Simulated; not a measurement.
C3H7BeF: results and run times by method

C3H7BeF has 12 atoms, and is taken here as neutral and with spin multiplicity 1. A run at the r²SCAN-D4/def2-SVP level (100 basis functions) needed 4.8 s, on 2 threads of an AMD EPYC (Zen 3). Every run below took under ten seconds.

Neighbour distances include: C–F 1.45 Å, Be–F 1.68 Å, C–C 1.50 to 1.51 Å, Be–C 1.75 Å. Single points, computed with an electronic-structure code. Hardware for each run: 2 threads of an AMD EPYC (Zen 3).

Method     Basis                     Energy (hartree)  Wall time  Notes
r²SCAN-D4  def2-SVP (100 functions)  −232.79444        4.8 s      no search from other starts
HF         STO-3G (32 functions)     −228.80150        0.89 s

No cost ratio is given, since the runs differ in settings.

The r²SCAN-D4/def2-SVP run was launched with:
    dft run input.yaml --threads 2 --pin off --max-ram 4350MiB --events-out events.jsonl --progress --plain --runs-dir runs

Times are wall-clock times, each measured once on a host shared with other jobs, which makes it rough. The times of the program are those of a development build of December 2026. Unless noted, its times include a search for a lower state from other starts. The results hold for the settings shown, and need not be converged.
